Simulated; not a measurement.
# What PBE and CCSD(T) cost for Al2BH3

Al2BH3 has 6 atoms, and is taken here as neutral and with spin multiplicity 1. A run at the CCSD(T)/def2-TZVPP level (157 basis functions) needed 14 s, on 2 threads of an Arm Neoverse V1. Every run below took under a minute.

Neighbour distances: Al–B 1.95 to 2.12 Å, Al–H 1.59 Å, B–H 1.22 Å. Single points, computed with an electronic-structure code. Settings: def2-TZVPP (157 functions). Hardware for each run: 2 threads of an Arm Neoverse V1.
- PBE-D4: 2.0 s; energy −511.13864 hartree
- r²SCAN-D4: 4.0 s; energy −511.36986 hartree
- B3LYP-D4: 2.9 s; energy −511.50957 hartree
- PBE0-D4: 3.3 s; energy −511.18462 hartree, HOMO–LUMO gap 3.09 eV
- ωB97M-V: 8.0 s; energy −511.39165 hartree
- CCSD(T) (11 frozen orbitals): 14 s; energy −510.49600 hartree, correlation energy −0.31240 hartree

On like hardware and at like settings, r²SCAN-D4 took about 2.0 times as long as PBE-D4, ωB97M-V about 4.1 times and CCSD(T) about 7.1 times.

The CCSD(T) run was launched with `dft run in.yaml --threads 2 --pin off --events-out ev --progress --plain --max-ram 4352MiB`.

Each time is the wall time of a single run on a shared host, where other jobs can slow it. The program was a development build of December 2026, and later builds may differ in speed. Unless noted, its times include a search for a lower state from other starts. Results belong to these settings; their convergence is not shown here.
